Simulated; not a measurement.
# The cost of calculations on C4H5B2Br

C4H5B2Br (SMILES BC1=CBC=C1Br) has 12 atoms, and is taken here as neutral and with spin multiplicity 1. A run at the r²SCAN-D4/def2-SVP level (141 basis functions) needed 8.1 s, on 2 threads of an AMD EPYC (Zen 3).

Neighbour distances include: C–Br 1.88 Å, C–C 1.34 to 1.51 Å, B–C 1.54 to 1.59 Å, C–H 1.08 Å. Single points, computed with an electronic-structure code. Each one ran with 2 threads of an AMD EPYC (Zen 3).
- r²SCAN-D4 (def2-SVP, 141 functions; no search from other starts): 8.1 s; energy −2778.60490 hartree, HOMO–LUMO gap 1.76 eV
- HF (STO-3G, 53 functions): 1.5 s; energy −2745.87067 hartree

No ratio is drawn from the two times, since the runs differ in settings.

The r²SCAN-D4/def2-SVP run was launched with `dft run input.yaml --threads 2 --pin off --max-ram 5220MiB --events-out events.jsonl --progress --plain --runs-dir runs`.

Times are wall-clock times, each measured once on a shared host, where other jobs can slow it. The times of the program are those of a development build of December 2026. Unless noted, its times include a search for a lower state from other starts. Results belong to these settings; their convergence is not shown here.
